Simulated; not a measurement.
# How long does CCSD(T) take for Na9?

Na9 has 9 atoms, and is taken here with a charge of +1 and with spin multiplicity 1. A run at the CCSD(T)/def2-SVP level (135 basis functions) finished in 94 s, on 4 threads of an Arm Neoverse V2, building on an earlier run.

Neighbour distances: Na–Na 3.35 to 3.90 Å. Single points, computed with an electronic-structure code. Settings: no search from other starts; started from an earlier run. Each run used 4 threads of an Arm Neoverse V2.

| Method | Basis | Energy (hartree) | Correlation energy (hartree) | HOMO–LUMO gap (eV) | Wall time | Notes |
| --- | --- | --- | --- | --- | --- | --- |
| PBE | def2-TZVP (288 functions) | −1459.53591 | – | 1.07 | 8.5 s | also forces |
| r²SCAN | def2-TZVP (288 functions) | −1460.27669 | – | 1.16 | 21 s |  |
| HF | def2-TZVP (288 functions) | −1456.59282 | – | 4.16 | 9.0 s |  |
| CAM-B3LYP | def2-TZVP (288 functions) | −1460.44541 | – | 3.15 | 17 s |  |
| PBE0 | def2-TZVP (288 functions) | −1459.65748 | – | 1.88 | 17 s |  |
| ωB97M-V | def2-TZVP (288 functions) | −1460.39841 | – | 4.01 | 43 s |  |
| MP2 | def2-TZVP (288 functions) | −1458.20356 | −1.61063 | – | 16 s | 9 frozen orbitals |
| CCSD(T) | def2-SVP (135 functions) | −1456.22846 | −0.16253 | – | 94 s | 9 frozen orbitals |

No ratio to PBE/def2-TZVP is drawn for the higher levels, since the runs differ in settings.

The CCSD(T)/def2-SVP run was launched with `dft run in.yaml --threads 4 --pin off --events-out ev --progress --plain --max-ram 4787MiB`.

Times are wall-clock times, each measured once on a shared host, where other jobs can slow it. The times of the program are those of a development build of December 2026. The results hold for the settings shown, and need not be converged.
